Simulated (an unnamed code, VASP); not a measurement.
# K4ZnAs2 at 2 levels of theory: results, times and hardware

The system is a crystal of composition K4ZnAs2. A relaxation of cell and atoms at the r²SCAN level (7 atoms, 4×4×4 k mesh) took 2.3 min in the unnamed code, on 1 thread of an Arm Neoverse V2.

Starting cell: 7 atoms, space group R-3m, edges of 5.780, 5.781 and 9.597 Å, angles of 72.5°, 72.5° and 60°, 37.20 Å³ per atom. Relaxation of cell and atoms, run with the unnamed code. Further output: fields on a grid. Settings: plane waves to 500 eV with PAW; a 4×4×4 k mesh; no spin polarisation. r²SCAN took 2.3 min on 1 thread of an Arm Neoverse V2. Result: relaxed volume 36.43 Å³/atom, gap 1.13 eV.

Another cell: 7 atoms, space group R-3m, edges of 9.644 Å, angles of 34.9°, 37.50 Å³ per atom. Single point with forces, stress and fields on a grid, computed with VASP 6.6.1. Settings: plane waves to 520 eV with PAW (As, K_sv, Zn); a 6×6×6 k mesh; no spin polarisation; PBE. Result: gap 0.72 eV, pressure 0.1 GPa, largest force 0.030 eV/Å.

The r²SCAN run was launched with `dft run input.yaml --threads 1 --pin off --max-ram 2560MiB --backend cpu --events-out ev --progress --plain --runs-dir out`.

Times are wall-clock times, each measured once on a host shared with other jobs, which makes it rough. The unnamed code was a development build of December 2026, and later builds may differ in speed. Gaps are read on the k mesh, which can miss the band edges. Results belong to these settings; their convergence is not shown here.
